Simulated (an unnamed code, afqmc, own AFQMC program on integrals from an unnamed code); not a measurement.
# Timings for BS: PBE, CCSD(T) and more

BS has 2 atoms, and is taken here with a charge of +1 and with spin multiplicity 5, which need not be its ground state. A run at the CCSD(T)/def2-QZVPP level (127 basis functions) took 13 s in the unnamed code, on 1 thread of an Arm Neoverse V2.

Neighbour distances: B–S 1.70 Å. Single points, computed with the unnamed code. Each run used 1 thread of an Arm Neoverse V2.

| Method | Basis | Energy (hartree) | Correlation energy (hartree) | Wall time | Notes |
| --- | --- | --- | --- | --- | --- |
| BLYP | 6-31G (22 functions) | −422.34257 | – | 0.45 s | unrestricted |
| PBE | 6-31G (22 functions) | −422.13784 | – | 0.51 s | unrestricted |
| r²SCAN | 6-31G (22 functions) | −422.31457 | – | 1.2 s | unrestricted |
| HF | 6-31G (22 functions) | −421.63899 | – | 0.12 s | unrestricted |
| B3LYP | 6-31G (22 functions) | −422.36891 | – | 0.43 s | unrestricted |
| PBE0 | 6-31G (22 functions) | −422.18148 | – | 0.42 s | unrestricted |
| ωB97M-V | 6-31G (22 functions) | −422.31538 | – | 2.0 s | unrestricted |
| B2PLYP | 6-31G (22 functions) | −422.16722 | – | 0.51 s | 6 frozen orbitals; unrestricted |
| MP2 | cc-pVDZ (32 functions) | −421.80509 | −0.10883 | 0.24 s | 6 frozen orbitals; restricted open-shell |
| RPA@PBE | 6-31G (22 functions) | −421.73149 | −0.10071 | 0.63 s | 6 frozen orbitals; unrestricted |
| CCSD(T) | 6-31G (22 functions) | −421.68344 | −0.04444 | 0.42 s | 6 frozen orbitals; unrestricted |
| CCSD(T) | def2-QZVPP (127 functions) | −421.91669 | −0.18529 | 13 s | 6 frozen orbitals; unrestricted |
| CCSDT(Q) | 6-31G (22 functions) | −421.68372 | −0.04472 | 1.8 s | 6 frozen orbitals; unrestricted |
| CCSDTQ | 6-31G (22 functions) | −421.68371 | −0.04471 | 11 s | 6 frozen orbitals; unrestricted |
| full CI | 6-31G (22 functions) | −421.68370 | – | 3.4 s | 6 frozen orbitals; restricted open-shell |

No ratio to PBE/6-31G is drawn for the higher levels, because of different settings or searches for a lower state. CCSDTQ/6-31G lies 0.27 millihartree below CCSD(T)/6-31G.

The geometry is the same as above. Single point, computed with afqmc (an in-house AFQMC program). Settings: cc-pVDZ (32 functions); unrestricted; 8 correlated electrons; integrals made beforehand. AFQMC/HF (phaseless, with the HF trial state; statistical error 1.00 millihartree) result: energy −421.83169 hartree.

The CCSD(T)/def2-QZVPP run was launched with `dft run in.yaml --threads 1 --pin off --events-out ev --progress --plain --max-ram 1843MiB`.

Each time is the wall time of a single run on a host shared with other jobs, which makes it rough. The times of the unnamed code are those of a development build of December 2026. Unless noted, its times include a search for a lower state from other starts. Results belong to these settings; their convergence is not shown here.
